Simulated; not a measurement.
Li2Au3Si2 at 2 levels of theory: results, times and hardware

The system is a crystal of composition Li2Au3Si2. A run at the r²SCAN level (7 atoms, 8×8×6 k mesh) finished in 27 s, on 1 thread of an Intel Xeon 6975P-C (Granite Rapids). Every run below took under a minute.

Cell: 7 atoms, space group P-4m2, edges of 4.306, 4.306 and 6.204 Å, angles of 90°, 16.43 Å³ per atom. Single points with forces and stress, run with an electronic-structure code. Settings: no spin polarisation. Hardware for each run: 1 thread of an Intel Xeon 6975P-C (Granite Rapids).

Method  Basis        k mesh  Gap (eV)  Pressure (GPa)  Largest force (eV/Å)  Wall time
PBE     PAW, 420 eV  6×6×4   none      0.1             0.029                 7.0 s
r²SCAN  PAW, 500 eV  8×8×6   none      −2.5            0.067                 27 s

No cost ratio is given, since the runs differ in settings.

The r²SCAN run was launched with:
    dft run input.yaml --threads 1 --pin off --max-ram 2560MiB --backend cpu --events-out ev --progress --plain --runs-dir out

Each time is the wall time of a single run on a shared host, where other jobs can slow it. The times of the program are those of a development build of December 2026. Results belong to these settings; their convergence is not shown here.
